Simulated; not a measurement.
# Timings for C5H12O3Si: PBE, PBE-QIDH and more

C5H12O3Si has 21 atoms, and is taken here with a charge of +1 and with spin multiplicity 2. A run at the PBE-QIDH/def2-TZVP level (357 basis functions) took 15 s, on one NVIDIA H100 GPU and 2 threads of an AMD EPYC 7R13 (Zen 3), building on an earlier run.

Neighbour distances include: Si–O 1.67 to 1.68 Å, Si–C 1.86 Å, C–O 1.41 to 1.42 Å, C–C 1.35 Å. Single points, run with an electronic-structure code. Settings: def2-TZVP (357 functions); unrestricted; no search from other starts. Each one ran with one NVIDIA H100 GPU and 2 threads of an AMD EPYC 7R13 (Zen 3).
- PBE-D4 (started from an earlier run): 18 s; energy −712.22134 hartree
- PBE0-D4: 16 s; energy −712.25161 hartree
- PBE-QIDH (13 frozen orbitals; started from an earlier run): 15 s; energy −712.05993 hartree

No ratio to PBE-D4 is drawn for PBE0-D4 or PBE-QIDH, because of different settings or a start from an earlier run. A busy host probably lengthened the runs of PBE-D4, PBE0-D4 and PBE-QIDH.

The PBE-QIDH run was launched with `dft run in.yaml --threads 2 --pin off --events-out ev --progress --plain --max-ram 32768MiB --backend cuda --devices 0, --max-vram 18GiB`.

Each time is the wall time of a single run on a shared host, where other jobs can slow it. Other jobs may have used the GPU too. The program was a development build of December 2026, and later builds may differ in speed. Results belong to these settings; their convergence is not shown here.
